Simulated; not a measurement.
# What HF and r²SCAN cost for BSiHOCl2

BSiHOCl2 (SMILES O=[SiH]B(Cl)Cl) has 6 atoms, and is taken here as neutral and with spin multiplicity 1. A run at the r²SCAN-D4/def2-SVP level (87 basis functions) finished in 1.4 s, on 1 thread of an Intel Xeon 6975P-C (Granite Rapids).

Neighbour distances: B–Cl 1.73 Å, Si–O 1.51 Å, B–Si 1.99 Å, Si–H 1.47 Å. Single points, run with an electronic-structure code. Hardware for each run: 1 thread of an Intel Xeon 6975P-C (Granite Rapids).
- r²SCAN-D4 (def2-SVP, 87 functions; no search from other starts): 1.4 s; energy −1310.03463 hartree, HOMO–LUMO gap 3.48 eV
- HF (STO-3G, 38 functions): 0.18 s; energy −1293.55615 hartree

No cost ratio is given, since the runs differ in settings.

The r²SCAN-D4/def2-SVP run was launched with `dft run input.yaml --threads 1 --pin off --max-ram 2610MiB --events-out events.jsonl --progress --plain --runs-dir runs`.

Each time is the wall time of a single run on a host shared with other jobs, which makes it rough. The times of the program are those of a development build of December 2026. Unless noted, its times include a search for a lower state from other starts. The results hold for the settings shown, and need not be converged.
